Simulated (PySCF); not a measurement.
# C5H5F3O at 2 levels of theory: results, times and hardware

C5H5F3O (SMILES FC(F)C1=CCOC1F) has 14 atoms, and is taken here as neutral and with spin multiplicity 1. A TDDFT calculation at the PBE0/def2-SVPD level (232 basis functions) took 48 s in PySCF, on 1 thread of an Arm Neoverse V2. Every run below took under a minute.

Neighbour distances: C–F 1.35 to 1.40 Å, C–O 1.37 to 1.43 Å, C–C 1.33 to 1.51 Å, C–H 1.07 to 1.10 Å. TDDFT calculations with polarisability, computed with PySCF 2.14.0 (with in-house routines). Settings: def2-SVPD (232 functions); density fitting. Each one ran with 1 thread of an Arm Neoverse V2.

| Method | Lowest singlet excitation (eV) | HOMO–LUMO gap (eV) | Wall time | Notes |
| --- | --- | --- | --- | --- |
| PBE0 | 6.58 | 7.48 | 48 s | 6 singlets and 2 triplets; also fields on a grid |
| WP04 | 6.33 | 6.47 | 33 s | 6 singlets; Tamm–Dancoff |

No ratio is drawn from the two times, since the runs differ in settings.

Times are wall-clock times, each measured once on a shared host, where other jobs can slow it. The results hold for the settings shown, and need not be converged.
